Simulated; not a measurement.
# How long does CCSD(T) take for GaP2?

GaP2 has 3 atoms, and is taken here with a charge of +1 and with spin multiplicity 1. A run at the CCSD(T)/def2-TZVPP level (132 basis functions) needed 3.4 s, on 4 threads of an Arm Neoverse V1, building on an earlier run.

Neighbour distances: Ga–P 2.61 Å, P–P 1.96 Å. Single points, run with an electronic-structure code. Each run used 4 threads of an Arm Neoverse V1.

| Method | Basis | Energy (hartree) | Correlation energy (hartree) | HOMO–LUMO gap (eV) | Wall time | Notes |
| --- | --- | --- | --- | --- | --- | --- |
| PBE-D4 | def2-TZVP (122 functions) | −2606.70476 | – | 1.24 | 0.75 s | no search from other starts; started from an earlier run |
| r²SCAN-D4 | def2-TZVP (122 functions) | −2607.22488 | – | 1.42 | 1.9 s | no search from other starts; started from an earlier run |
| PBE0-D4 | def2-TZVP (122 functions) | −2606.78393 | – | 2.77 | 0.95 s |  |
| CCSD(T) | def2-TZVPP (132 functions) | −2604.99093 | −0.51633 | – | 3.4 s | 19 frozen orbitals; no search from other starts; started from an earlier run |

No ratio to PBE-D4/def2-TZVP is drawn for r²SCAN-D4/def2-TZVP, PBE0-D4/def2-TZVP or CCSD(T)/def2-TZVPP, because of different settings or a start from an earlier run.

The CCSD(T)/def2-TZVPP run was launched with `dft run in.yaml --threads 4 --pin off --events-out ev --progress --plain --max-ram 3916MiB`.

Times are wall-clock times, each measured once on a host shared with other jobs, which makes it rough. The program was a development build of December 2026, and later builds may differ in speed. Unless noted, its times include a search for a lower state from other starts. Results belong to these settings; their convergence is not shown here.
